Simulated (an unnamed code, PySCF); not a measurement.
# How long does MP2 take for C2H3BF2O2?

C2H3BF2O2 (SMILES O=C(O)CB(F)F) has 10 atoms, and is taken here as neutral and with spin multiplicity 1. A run at the MP2/def2-TZVPP level (259 basis functions) needed 15 s in the unnamed code, on 2 threads of an Intel Xeon at 2.7 GHz.

Neighbour distances include: C–O 1.20 to 1.34 Å, B–F 1.32 Å, C–C 1.50 Å, B–C 1.57 Å. NMR calculations, run with PySCF 2.14.0 (with in-house routines). Settings: pcSseg-2 (294 functions); density fitting. Each one ran with 1 thread of an Arm Neoverse V1.

| Method | Mean C shielding (ppm) | Mean H shielding (ppm) | HOMO–LUMO gap (eV) |
| --- | --- | --- | --- |
| B97-D | 83.1 | 27.95 | 5.58 |
| PBE | 81.1 | 27.69 | 5.43 |
| B3LYP | 78.9 | 27.93 | 7.66 |
| LC-ωPBE | 84.4 | 27.82 | 13.34 |
| PBE0 | 84.2 | 27.77 | 8.21 |

Neighbour distances include: C–O 1.20 to 1.34 Å, B–F 1.32 Å, C–C 1.50 Å, B–C 1.57 Å. Single points, computed with the unnamed code. Each run used 2 threads of an Intel Xeon at 2.7 GHz.

| Method | Basis | Energy (hartree) | Correlation energy (hartree) | Wall time | Notes |
| --- | --- | --- | --- | --- | --- |
| MP2 | def2-TZVPP (259 functions) | −452.50193 | −1.37036 | 15 s | 7 frozen orbitals |
| CCSD(T) | def2-SVP (113 functions) | −451.70786 | −1.12617 | 31 s | 7 frozen orbitals |

No ratio is drawn from the two times, since the runs differ in settings.

Another geometry was used too. Neighbour distances include: C–O 1.20 to 1.34 Å, B–F 1.31 Å, C–C 1.51 Å, B–C 1.59 Å. Single point, computed with the unnamed code. Settings: def2-SVP (113 functions); no search from other starts. r²SCAN-D4 took 2.0 s on 2 threads of an Intel Xeon at 2.7 GHz. Result: energy −452.59485 hartree.

The MP2/def2-TZVPP run was launched with `dft run input.yaml --threads 2 --pin off --max-ram 4350MiB --events-out events.jsonl --progress --plain --runs-dir runs`.

Times are wall-clock times, each measured once on a host shared with other jobs, which makes it rough. The times of the unnamed code are those of a development build of December 2026. Unless noted, its times include a search for a lower state from other starts. The results hold for the settings shown, and need not be converged.
